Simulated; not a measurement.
# What PBE and CCSD(T) cost for AlH4TeO

AlH4TeO has 7 atoms, and is taken here with a charge of +1 and with spin multiplicity 1. A run at the CCSD(T)/def2-TZVPP level (179 basis functions) took 19 s, on 2 threads of an AMD EPYC 9R45 (Zen 5). Every run below took under a minute.

Neighbour distances include: Al–Te 2.94 Å, Te–O 2.05 Å, Al–O 1.87 Å, Te–H 1.66 Å. Single points, run with an electronic-structure code. Settings: def2-TZVPP (179 functions); core potential. Hardware for each run: 2 threads of an AMD EPYC 9R45 (Zen 5).
- PBE-D4: 0.80 s; energy −587.63623 hartree
- r²SCAN-D4: 1.4 s; energy −587.89956 hartree
- B3LYP-D4: 0.95 s; energy −587.98624 hartree
- PBE0-D4: 1.1 s; energy −587.67532 hartree, HOMO–LUMO gap 4.37 eV
- ωB97M-V: 3.2 s; energy −587.78538 hartree
- CCSD(T) (10 frozen orbitals): 19 s; energy −586.71629 hartree, correlation energy −0.80290 hartree

With matching settings and hardware, ωB97M-V took about 2.4 times as long as r²SCAN-D4, and CCSD(T) about 14 times. No ratio to r²SCAN-D4 is drawn for B3LYP-D4, because of a very short run.

The CCSD(T) run was launched with `dft run in.yaml --threads 2 --pin off --events-out ev --progress --plain --max-ram 4352MiB`.

Times are wall-clock times, each measured once on a shared host, where other jobs can slow it. The program was a development build of December 2026, and later builds may differ in speed. Unless noted, its times include a search for a lower state from other starts. The results hold for the settings shown, and need not be converged.
